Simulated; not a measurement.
# The cost of calculations on CH4BrSi

CH4BrSi (SMILES C[SiH-]Br) has 7 atoms, and is taken here with a charge of −1 and with spin multiplicity 1. A run at the CCSD(T)/def2-SVPD level (117 basis functions) needed 19 s, on 2 threads of an Intel Xeon at 2.5 GHz (Skylake/Cascade Lake). Every run below took under a minute.

Neighbour distances: Si–Br 2.47 Å, Si–C 1.95 Å, Si–H 1.55 Å, C–H 1.10 to 1.11 Å. Single points, run with an electronic-structure code. Hardware for each run: 2 threads of an Intel Xeon at 2.5 GHz (Skylake/Cascade Lake).

| Method | Basis | Energy (hartree) | Correlation energy (hartree) | HOMO–LUMO gap (eV) | Wall time | Notes |
| --- | --- | --- | --- | --- | --- | --- |
| PBE0 | def2-TZVPD (173 functions) | −2903.78247 | – | 4.23 | 9.0 s | also forces |
| MP2 | def2-TZVPPD (210 functions) | −2902.21026 | −0.59231 | – | 11 s | 15 frozen orbitals |
| CCSD(T) | def2-SVPD (117 functions) | −2901.71977 | −0.55687 | – | 19 s | 15 frozen orbitals |

No ratio to PBE0/def2-TZVPD is drawn for MP2/def2-TZVPPD or CCSD(T)/def2-SVPD, since the runs differ in settings.

Another geometry was used too. Neighbour distances: Si–Br 2.43 Å, Si–C 1.92 Å, Si–H 1.50 Å, C–H 1.09 Å. Single point, run with an electronic-structure code. Settings: def2-SVPD (117 functions); no search from other starts. r²SCAN-D4 took 3.3 s on 2 threads of an Intel Xeon at 2.5 GHz (Skylake/Cascade Lake). Result: energy −2903.74024 hartree.

The CCSD(T)/def2-SVPD run was launched with `dft run input.yaml --threads 2 --pin off --max-ram 4350MiB --events-out events.jsonl --progress --plain --runs-dir runs`.

Each time is the wall time of a single run on a shared host, where other jobs can slow it. The program was a development build of December 2026, and later builds may differ in speed. Unless noted, its times include a search for a lower state from other starts. The results hold for the settings shown, and need not be converged.
